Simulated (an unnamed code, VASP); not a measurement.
# BeI2: results and run times by method

The system is a crystal of composition BeI2. A run at the G₀W₀@PBE level (3 atoms, 6×6×4 k mesh) needed 98 s in the unnamed code, on one NVIDIA H100 GPU and 2 threads of an AMD EPYC 7R13 (Zen 3).

Cell: 3 atoms, space group P-3m1, edges of 3.833, 3.833 and 6.658 Å, angles of 90°, 90° and 120°, 28.24 Å³ per atom. Single points, run with the unnamed code. Settings: no spin polarisation.

| Method | Basis | k mesh | Gap (eV) | Pressure (GPa) | Largest force (eV/Å) | Wall time | Hardware | Notes |
| --- | --- | --- | --- | --- | --- | --- | --- | --- |
| PBE | PAW, 420 eV | 6×6×4 | 2.45 | 0.7 | 0.099 | 0.81 s | 4 threads, Arm Neoverse V1 | also forces and stress |
| r²SCAN | PAW, 500 eV | 12×12×4 | 2.85 | 0.8 | 0.036 | 9.3 s | 4 threads, Intel Xeon at 2.5 GHz (Skylake/Cascade Lake) | also forces, stress and bands on a path |
| HSE06 | PAW, 420 eV | 6×6×4 | 3.26 | −0.1 | 0.218 | 3.2 min | 4 threads, Intel Xeon at 2.5 GHz (Skylake/Cascade Lake) | also forces, stress and bands on a path |
| G₀W₀@HSE06 | PAW, 420 eV | 6×6×4 | 4.01 | – | – | 1.7 min | 1 × NVIDIA H100 + 2 threads, AMD EPYC 7R13 (Zen 3) | 464 empty bands; screening to 180 eV; contour deformation |
| G₀W₀@PBE | PAW, 420 eV | 6×6×4 | 3.70 | – | – | 98 s | 1 × NVIDIA H100 + 2 threads, AMD EPYC 7R13 (Zen 3) | 901 empty bands; screening to 260 eV; contour deformation |
| G₀W₀@PBE0 | PAW, 420 eV | 6×6×4 | 4.20 | – | – | 90 s | 1 × NVIDIA H100 + 2 threads, AMD EPYC 7R13 (Zen 3) | 464 empty bands; screening to 180 eV; contour deformation |

No ratio to PBE is drawn for the higher levels, since the runs differ in hardware and settings. From PBE to HSE06 the gap goes from 2.45 to 3.26 eV. The 4.01 eV of G₀W₀@HSE06 is a quasiparticle gap; its starting point has 3.26 eV.

The cell is the same as above. Single points, run with VASP 6.6.1. Settings: no spin polarisation.

| Method | Basis | k mesh | Gap (eV) | Pressure (GPa) | Largest force (eV/Å) | Notes |
| --- | --- | --- | --- | --- | --- | --- |
| PBE | PAW (Be, I), 600 eV | 6×6×2 | 2.46 | 0.7 | 0.093 | also forces and stress |
| r²SCAN | PAW (Be, I), 520 eV | 6×6×4 | 2.84 | 0.8 | 0.039 | also forces and stress |
| HSE06 | PAW (Be, I), 520 eV | 6×6×2 | 3.29 | −0.2 | 0.222 | also forces and stress |
| G₀W₀@PBE | PAW (Be_GW, I_GW), 500 eV | 6×6×2 | 3.45 | – | – | 68 bands; screening to 80 eV; PRECFOCK = Fast |

The 3.45 eV of G₀W₀@PBE is a quasiparticle gap; its starting point has 2.46 eV.

Starting cell: 3 atoms, space group P-3m1, edges of 3.841, 3.841 and 6.417 Å, angles of 90°, 90° and 120°, 27.33 Å³ per atom. Relaxation of cell and atoms, computed with VASP 6.6.1. Settings: plane waves to 660 eV with PAW (Be, I); a 9×9×4 k mesh; no spin polarisation. r²SCAN result: relaxed volume 29.87 Å³/atom, gap 2.90 eV.

Each step of the r²SCAN (VASP, relaxation) run was launched with `mpirun -np 1 vasp_std > vasp.out`.

Times are wall-clock times, each measured once on a host shared with other jobs, which makes it rough. Other jobs may have used the GPU too. The unnamed code was a development build of December 2026, and later builds may differ in speed. Gaps are read on the k mesh, which can miss the band edges. The results hold for the settings shown, and need not be converged.
